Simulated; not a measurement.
# How long does CCSD(T) take for AlSiN2H6F?

AlSiN2H6F (SMILES N[SiH2][Al]([NH2])[F]) has 11 atoms, and is taken here as neutral and with spin multiplicity 1. A run at the CCSD(T)/def2-TZVPP level (261 basis functions) finished in 3.0 min, on 4 threads of an Arm Neoverse V1. Every run below took under five minutes.

Neighbour distances include: Al–Si 2.44 Å, Al–F 1.66 Å, Si–N 1.73 Å, Al–N 1.76 Å. Single points, run with an electronic-structure code. Each one ran with 4 threads of an Arm Neoverse V1.

| Method | Basis | Energy (hartree) | Correlation energy (hartree) | HOMO–LUMO gap (eV) | Dipole (D) | Wall time | Notes |
| --- | --- | --- | --- | --- | --- | --- | --- |
| PBE-D4 | def2-TZVPP (261 functions) | −744.62410 | – | 4.38 | 2.96 | 2.8 s | also forces |
| r²SCAN-D4 | def2-TZVPP (261 functions) | −744.98464 | – | 4.88 | 2.95 | 6.0 s | also forces |
| PBE0-D4 | def2-TZVPP (261 functions) | −744.68276 | – | 6.45 | – | 3.3 s |  |
| ωB97M-V | def2-TZVPP (261 functions) | −745.02848 | – | 10.28 | 2.88 | 13 s | also forces |
| ωB97X-V | def2-TZVPP (261 functions) | −744.98320 | – | 10.73 | – | 9.0 s |  |
| B2PLYP | def2-TZVPP (261 functions) | −744.76470 | – | – | – | 6.0 s | 13 frozen orbitals |
| MP2 | def2-QZVPP (491 functions) | −743.92527 | −0.95097 | – | – | 25 s | 13 frozen orbitals |
| CCSD(T) | def2-TZVPP (261 functions) | −743.89606 | −0.94898 | – | – | 3.0 min | 13 frozen orbitals |

At the same numerical settings on the same kind of machine, r²SCAN-D4/def2-TZVPP took about 2.1 times as long as PBE-D4/def2-TZVPP, and ωB97M-V/def2-TZVPP about 4.6 times. No ratio to PBE-D4/def2-TZVPP is drawn for the other higher levels, since the runs differ in settings.

The CCSD(T)/def2-TZVPP run was launched with `dft run in.yaml --threads 4 --pin off --events-out ev --progress --plain --max-ram 10444MiB`.

Each time is the wall time of a single run on a shared host, where other jobs can slow it. The program was a development build of December 2026, and later builds may differ in speed. Unless noted, its times include a search for a lower state from other starts. The results hold for the settings shown, and need not be converged.
